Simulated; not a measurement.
# How long does B3LYP take for CClInNO?

CClInNO has 5 atoms, and is taken here as neutral and with spin multiplicity 2. A run at the B3LYP/def2-SVP level (86 basis functions) needed 3.3 s, on 1 thread of an Intel Xeon 6975P-C (Granite Rapids). Every run below took under ten seconds.

Neighbour distances: In–Cl 2.36 Å, In–N 2.06 Å, C–O 1.17 Å, C–N 1.21 Å. Single points, computed with an electronic-structure code. Settings: def2-SVP (86 functions); unrestricted; core potential. Hardware for each run: 1 thread of an Intel Xeon 6975P-C (Granite Rapids).

| Method | Energy (hartree) | Wall time |
| --- | --- | --- |
| PBE | −817.83887 | 3.3 s |
| B3LYP | −818.27777 | 3.3 s |

No cost ratio is given, because of searches for a lower state.

The B3LYP run was launched with `dft run molecule.yaml --threads 1 --pin off --max-ram 3480MiB --events-out events.jsonl --progress --plain --runs-dir runs`.

Times are wall-clock times, each measured once on a host shared with other jobs, which makes it rough. The times of the program are those of a development build of December 2026. Unless noted, its times include a search for a lower state from other starts. The results hold for the settings shown, and need not be converged.
